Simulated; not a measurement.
# CH5LiN: results and run times by method

CH5LiN has 8 atoms, and is taken here with a charge of +1 and with spin multiplicity 1. A geometry optimisation at the PBE0-D4/def2-TZVP level (106 basis functions) needed 26 s, on 2 threads of an Intel Xeon Platinum 8375C (Ice Lake).

Neighbour distances at the start: C–N 1.39 Å, N–H 1.02 Å, C–H 1.11 to 1.20 Å, Li–H 1.83 Å. Geometry optimisation, run with an electronic-structure code. Settings: def2-TZVP (106 functions). PBE0-D4 took 26 s on 2 threads of an Intel Xeon Platinum 8375C (Ice Lake). Result: energy −103.06083 hartree.

Neighbour distances at the start: C–N 1.40 Å, N–H 1.01 Å, C–H 1.09 to 1.21 Å, Li–H 1.74 Å. Geometry optimisation, run with an electronic-structure code. Settings: def2-SVP (62 functions). PBE-D4 took 9.0 s on 2 threads of an Intel Xeon Platinum 8375C (Ice Lake). Result: energy −102.92490 hartree.

The PBE0-D4/def2-TZVP run was launched with `dft run in.yaml --threads 2 --pin off --events-out ev --progress --plain --max-ram 5222MiB`.

Times are wall-clock times, each measured once on a host shared with other jobs, which makes it rough. The times of the program are those of a development build of December 2026. Unless noted, its times include a search for a lower state from other starts. The results hold for the settings shown, and need not be converged.
